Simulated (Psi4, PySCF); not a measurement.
# C12H30NO3SiTa

C12H30NO3SiTa has 48 atoms, and is taken here as neutral and with spin multiplicity 1.

Neighbour distances include: Ta–O 1.89 Å, Ta–N 1.83 Å, Ta–C 2.93 Å, Si–N 1.71 Å. Single points, run with PySCF 2.14.0. Settings: core potential.

| Method | Basis | Energy (hartree) | HOMO–LUMO gap (eV) | Dipole (D) | Wall time | Hardware | Notes |
| --- | --- | --- | --- | --- | --- | --- | --- |
| PBE | def2-SVP (424 functions) | −1100.79798 | 4.59 | 2.03 | 3.7 min | 8 threads, Arm Neoverse N1 | density fitting with def2-universal-jkfit; also forces |
| r²SCAN | def2-SVP (424 functions) | −1101.46881 | 5.00 | 2.21 | 4.7 min | 8 threads, Arm Neoverse V1 | density fitting with def2-universal-jkfit; also forces |
| HF | CRENBL (432 functions) | −201.15798 | 13.34 | 2.40 | 14 s | 8 threads, Intel Xeon 6975P-C (Granite Rapids) | density fitting |
| PBE0 | def2-SVP (424 functions) | −1100.88120 | 6.70 | 2.18 | 94 s | 8 threads, AMD EPYC 7R43 (Zen 3) | density fitting with def2-universal-jkfit; also forces |

No ratio to PBE/def2-SVP is drawn for r²SCAN/def2-SVP or PBE0/def2-SVP, since the runs differ in hardware.

The geometry is the same as above. Single point, computed with Psi4 1.11. Settings: LANL2DZ (236 functions); fitted SCF; core potential; Cartesian functions; MP2 (no frozen orbitals). Result: energy −813.76312 hartree, correlation energy −1.80264 hartree.

The MP2/LANL2DZ run was launched with `python run.py`.

Each time is the wall time of a single run on a shared host, where other jobs can slow it. The results hold for the settings shown, and need not be converged.
